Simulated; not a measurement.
# C6H17GaS: results and run times by method

C6H17GaS has 25 atoms, and is taken here with a charge of +1 and with spin multiplicity 2. A run at the PBE0-D4/def2-TZVP level (373 basis functions) took 94 s, on 4 threads of an Intel Xeon at 2.6 GHz. Every run below took under five minutes.

Neighbour distances include: Ga–S 2.71 Å, Ga–C 2.01 to 2.02 Å, C–C 1.53 Å, S–H 1.36 Å. Single points, run with an electronic-structure code. Settings: def2-TZVP (373 functions); unrestricted; no search from other starts. Hardware for each run: 4 threads of an Intel Xeon at 2.6 GHz.

| Method | Energy (hartree) | Wall time | Notes |
| --- | --- | --- | --- |
| BLYP-D4 | −2561.67700 | 12 s | started from an earlier run |
| PBE-D4 | −2560.93041 | 12 s | started from an earlier run |
| PBE0-D4 | −2561.03817 | 94 s |  |

No ratio to PBE-D4 is drawn for PBE0-D4, since the runs differ in settings.

The PBE0-D4 run was launched with `dft run in.yaml --threads 4 --pin off --events-out ev --progress --plain --max-ram 6963MiB`.

Each time is the wall time of a single run on a host shared with other jobs, which makes it rough. The times of the program are those of a development build of December 2026. The results hold for the settings shown, and need not be converged.
